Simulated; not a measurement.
# Si54O109: results and run times by method

The system is a supercell of composition Si54O109 with a charge of −1 per cell. A run at the HSE06 level (163 atoms, 1×1×1 shifted k mesh) needed 4.2 min, on one NVIDIA GB300 GPU and 8 threads of an Arm Neoverse V2. Every run below took under five minutes.

Cell: 163 atoms, edges of 14.852, 14.852 and 10.886 Å, angles of 90°, 90° and 120°, 12.76 Å³ per atom. Single point with forces, populations and analysis of states, computed with an electronic-structure code. Settings: plane waves to 420 eV with PAW; a 1×1×1 shifted k mesh; spin-polarised; symmetry off. HSE06 took 4.2 min on one NVIDIA GB300 GPU and 8 threads of an Arm Neoverse V2. Result: gap 4.09 eV, largest force 0.617 eV/Å, net moment 1.00 μB.

The forces show that the atoms are well away from equilibrium.

Starting cell: 163 atoms, edges of 14.852, 14.852 and 10.886 Å, angles of 90°, 90° and 120°, 12.76 Å³ per atom. Its atoms' positions may differ from those above. Relaxation of the atoms, run with an electronic-structure code. Further output: populations. Settings: plane waves to 420 eV with PAW; a 1×1×1 shifted k mesh; spin-polarised; symmetry off. PBEsol took 64 s on one NVIDIA GB300 GPU and 8 threads of an Arm Neoverse V2. Result: gap 1.51 eV, net moment 1.00 μB.

The HSE06 run was launched with `dft run in.yaml --threads 8 --pin off --max-ram 118750MiB --runs-dir r --events-out ev --progress --plain --backend cuda --devices 0,`.

Each time is the wall time of a single run on a shared host, where other jobs can slow it. Other jobs may have used the GPU too. The times of the program are those of a development build of December 2026. With spin, its times can include a search for a lower state. Gaps lie between the cell's highest filled and lowest empty level on the k mesh. Results belong to these settings; their convergence is not shown here.
